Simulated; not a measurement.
# Ag3Cu13In16Se32: results and run times by method

The system is a periodic cell of composition Ag3Cu13In16Se32. A run at the HSE06 level (64 atoms, 1×1×1 k mesh) took 48 s, on one NVIDIA GB200 GPU and 8 threads of an Arm Neoverse V2. Every run below took under a minute.

Cell: 64 atoms, space group P1, edges of 11.607, 11.622 and 11.687 Å, angles of 90°, 24.63 Å³ per atom. Single point with forces, populations and analysis of states, run with an electronic-structure code. Settings: plane waves to 420 eV with PAW; a 1×1×1 k mesh; no spin polarisation. HSE06 took 48 s on one NVIDIA GB200 GPU and 8 threads of an Arm Neoverse V2. Result: gap 0.78 eV, largest force 0.650 eV/Å.

The forces show that the atoms are well away from equilibrium.

Starting cell: 64 atoms, space group P1, edges of 11.640, 11.640 and 11.649 Å, angles of 90°, 24.66 Å³ per atom. Relaxation of the atoms and part of the cell, run with an electronic-structure code. Further output: populations. Settings: plane waves to 420 eV with PAW; a 1×1×1 shifted k mesh; no spin polarisation; symmetry off. PBEsol took 12 s on one NVIDIA GB200 GPU and 8 threads of an Arm Neoverse V2. Result: relaxed volume 24.63 Å³/atom, gap 0.89 eV.

The HSE06 run was launched with `dft run in.yaml --threads 8 --pin off --max-ram 118750MiB --runs-dir r --events-out ev --progress --plain --backend cuda --devices 0, --max-vram 170GiB`.

Each time is the wall time of a single run on a shared host, where other jobs can slow it. Other jobs may have used the GPU too. The program was a development build of December 2026, and later builds may differ in speed. Gaps are read on the k mesh, which can miss the band edges. The results hold for the settings shown, and need not be converged.
